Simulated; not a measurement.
How long does CCSD(T) take for C3H12BNO3?

C3H12BNO3 has 20 atoms, and is taken here as neutral and with spin multiplicity 1. A run at the CCSD(T)/def2-TZVPP level took 18 s, on one NVIDIA H100 GPU and 2 threads of an AMD EPYC 7R13 (Zen 3). Every run below took under a minute.

Neighbour distances include: C–O 1.39 to 1.40 Å, B–O 1.40 to 1.68 Å, B–N 1.56 Å, O–H 1.18 Å. The geometry comes from a search for a transition state. Single points, computed with an electronic-structure code. Settings: def2-TZVPP. Each run used one NVIDIA H100 GPU and 2 threads of an AMD EPYC 7R13 (Zen 3).

Method     Energy (hartree)  Dipole (D)  Wall time  Notes
PBE-D4     −426.56923        1.14        2.6 s      also forces
r²SCAN-D4  −426.84376        1.14        2.9 s      also forces
B3LYP-D4   −427.10990        1.13        2.9 s      also forces
PBE0-D4    −426.59595        1.14        3.8 s      also forces
ωB97M-V    −426.89943        1.13        5.2 s      also forces
PBE-QIDH   −426.52852        –           3.6 s
MP2        −426.14062        –           1.9 s
CCSD(T)    −426.25495        –           18 s

No ratio to PBE-D4 is drawn for the higher levels, because of different settings or a GPU on a shared host.

Each time is the wall time of a single run on a host shared with other jobs, which makes it rough. Other jobs may have used the GPU too. The times of the program are those of a development build of December 2026. Unless noted, its times include a search for a lower state from other starts. The results hold for the settings shown, and need not be converged.
